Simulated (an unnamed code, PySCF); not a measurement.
# The cost of calculations on C5H3F2N

C5H3F2N (SMILES Fc1cccnc1F) has 11 atoms, and is taken here as neutral and with spin multiplicity 1. A run at the MP2/def2-TZVPP level (290 basis functions) took 11 s in the unnamed code, on 2 threads of an Intel Xeon 6975P-C (Granite Rapids).

Neighbour distances: C–F 1.33 Å, C–N 1.30 to 1.33 Å, C–C 1.37 to 1.39 Å, C–H 1.08 Å. NMR calculations, computed with PySCF 2.14.0 (with in-house routines). Settings: pcSseg-2 (330 functions); density fitting. Hardware for each run: 1 thread of an Arm Neoverse N1.

| Method | Mean C shielding (ppm) | Mean H shielding (ppm) | HOMO–LUMO gap (eV) | Notes |
| --- | --- | --- | --- | --- |
| KT3 | 46.3 | 24.16 | 4.51 |  |
| B97-2 | 40.3 | 23.94 | 6.13 |  |
| PBE0 | 38.2 | 23.76 | 6.43 | also field gradients |
| ωB97X-D | 36.7 | 23.85 | 9.96 |  |

On like hardware and at like settings, ωB97X-D took about as long as KT3. No ratio to KT3 is drawn for PBE0, since the runs differ in settings.

Another geometry was used too. Neighbour distances: C–F 1.33 Å, C–N 1.31 to 1.34 Å, C–C 1.39 to 1.40 Å, C–H 1.09 to 1.10 Å. Single points, run with the unnamed code. Each run used 2 threads of an Intel Xeon 6975P-C (Granite Rapids).

| Method | Basis | Energy (hartree) | Correlation energy (hartree) | Wall time | Notes |
| --- | --- | --- | --- | --- | --- |
| MP2 | def2-TZVPP (290 functions) | −446.03240 | −1.45884 | 11 s | 8 frozen orbitals |
| CCSD(T) | def2-SVP (127 functions) | −445.27935 | −1.23153 | 16 s | 8 frozen orbitals |

No cost ratio is given, since the runs differ in settings.

Another geometry was used too. Neighbour distances: C–F 1.33 to 1.34 Å, C–N 1.31 to 1.32 Å, C–C 1.38 to 1.40 Å, C–H 1.08 Å. Single point, run with the unnamed code. Settings: def2-SVP (127 functions); no search from other starts. r²SCAN-D4 took 1.6 s on 2 threads of an Intel Xeon 6975P-C (Granite Rapids). Result: energy −446.20299 hartree, HOMO–LUMO gap 4.82 eV.

The MP2/def2-TZVPP run was launched with `dft run input.yaml --threads 2 --pin off --max-ram 5220MiB --events-out events.jsonl --progress --plain --runs-dir runs`.

Times are wall-clock times, each measured once on a shared host, where other jobs can slow it. The times of the unnamed code are those of a development build of December 2026. Unless noted, its times include a search for a lower state from other starts. Results belong to these settings; their convergence is not shown here.
